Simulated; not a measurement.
What HF and r²SCAN cost for BSiH3F2

BSiH3F2 (SMILES [BH3-][Si+](F)F) has 7 atoms, and is taken here as neutral and with spin multiplicity 1. A run at the r²SCAN-D4/def2-SVP level (75 basis functions) took 2.9 s, on 1 thread of an Intel Xeon at 2.5 GHz (Skylake/Cascade Lake). Every run below took under ten seconds.

Neighbour distances: Si–F 1.61 Å, B–Si 1.91 Å, B–H 1.19 to 1.20 Å. Single points, run with an electronic-structure code. Hardware for each run: 1 thread of an Intel Xeon at 2.5 GHz (Skylake/Cascade Lake).

Method     Basis                    Energy (hartree)  HOMO–LUMO gap (eV)  Wall time  Notes
r²SCAN-D4  def2-SVP (75 functions)  −515.49319        5.34                2.9 s      no search from other starts
HF         STO-3G (27 functions)    −507.79186        –                   0.38 s

No cost ratio is given, since the runs differ in settings.

The r²SCAN-D4/def2-SVP run was launched with:
    dft run input.yaml --threads 1 --pin off --max-ram 2610MiB --events-out events.jsonl --progress --plain --runs-dir runs

Times are wall-clock times, each measured once on a shared host, where other jobs can slow it. The program was a development build of December 2026, and later builds may differ in speed. Unless noted, its times include a search for a lower state from other starts. The results hold for the settings shown, and need not be converged.
